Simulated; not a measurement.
# BeZnSiH2 at 2 levels of theory: results, times and hardware

BeZnSiH2 has 5 atoms, and is taken here as neutral and with spin multiplicity 3, which need not be its ground state. A run at the r²SCAN-D4/def2-SVP level (68 basis functions) needed 2.3 s, on 2 threads of an Arm Neoverse V2.

Neighbour distances: Be–Zn 2.26 Å, Be–Si 2.10 Å, Si–H 1.46 Å, Be–H 1.31 Å. Single points, run with an electronic-structure code. Settings: unrestricted. Each one ran with 2 threads of an Arm Neoverse V2.
- r²SCAN-D4 (def2-SVP, 68 functions; no search from other starts): 2.3 s; energy −2084.30333 hartree
- HF (STO-3G, 34 functions): 6.0 s; energy −2058.56068 hartree

No ratio is drawn from the two times, since the runs differ in settings. ⟨S²⟩ of the unrestricted determinant reaches 3.90, against 2.00 for a pure spin state.

The r²SCAN-D4/def2-SVP run was launched with `dft run input.yaml --threads 2 --pin off --max-ram 4350MiB --events-out events.jsonl --progress --plain --runs-dir runs`.

Each time is the wall time of a single run on a host shared with other jobs, which makes it rough. The program was a development build of December 2026, and later builds may differ in speed. Unless noted, its times include a search for a lower state from other starts. The results hold for the settings shown, and need not be converged.
